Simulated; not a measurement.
GaCl2: results and run times by method

GaCl2 has 3 atoms, and is taken here with a charge of +1 and with spin multiplicity 1. A run at the CCSDT(Q)/cc-pVDZ level (63 basis functions) took 12 s, on 1 thread of an Arm Neoverse V2.

Neighbour distances: Ga–Cl 2.16 Å. Single points, computed with an electronic-structure code. Settings: cc-pVDZ (63 functions). Hardware for each run: 1 thread of an Arm Neoverse V2.

Method          Energy (hartree)  Correlation energy (hartree)  HOMO–LUMO gap (eV)  Wall time  Notes
BLYP            −2845.04421       –                             –                   1.5 s
PBE             −2844.30688       –                             1.66                1.4 s
r²SCAN          −2844.89387       –                             –                   3.9 s      also forces
HF              −2841.98916       –                             –                   2.2 s      unrestricted
B3LYP           −2845.04621       –                             –                   1.9 s
BHLYP           −2844.94562       –                             –                   2.2 s
PBE0            −2844.41448       –                             3.75                2.4 s      also forces
B2PLYP          −2844.26989       –                             –                   3.1 s      24 frozen orbitals
MP2             −2859.83902       −0.33047                      –                   2.1 s      19 frozen orbitals; scalar-relativistic; also forces
RPA@PBE         −2842.46784       −0.52097                      –                   3.6 s      24 frozen orbitals
SC-NEVPT2(2,4)  −2842.30523       –                             –                   9.5 s      frozen core
CCSD(T)         −2842.33998       −0.35082                      –                   3.0 s      24 frozen orbitals; also forces
BCCD(T)         −2842.33999       −0.35082                      –                   1.4 s      24 frozen orbitals
CCSDT(Q)        −2842.34214       −0.35296                      –                   12 s       24 frozen orbitals

On like hardware and at like settings, RPA@PBE took about 2.5 times as long as PBE, BCCD(T) about as long and CCSDT(Q) about 8.3 times. No ratio to PBE is drawn for some of the others, since the runs differ in settings. CCSDT(Q) lies 2.16 millihartree below CCSD(T).

The CCSDT(Q) run was launched with:
    dft run in.yaml --threads 1 --pin off --events-out ev --progress --plain --max-ram 2393MiB

Times are wall-clock times, each measured once on a shared host, where other jobs can slow it. The times of the program are those of a development build of December 2026. Unless noted, its times include a search for a lower state from other starts. Results belong to these settings; their convergence is not shown here.
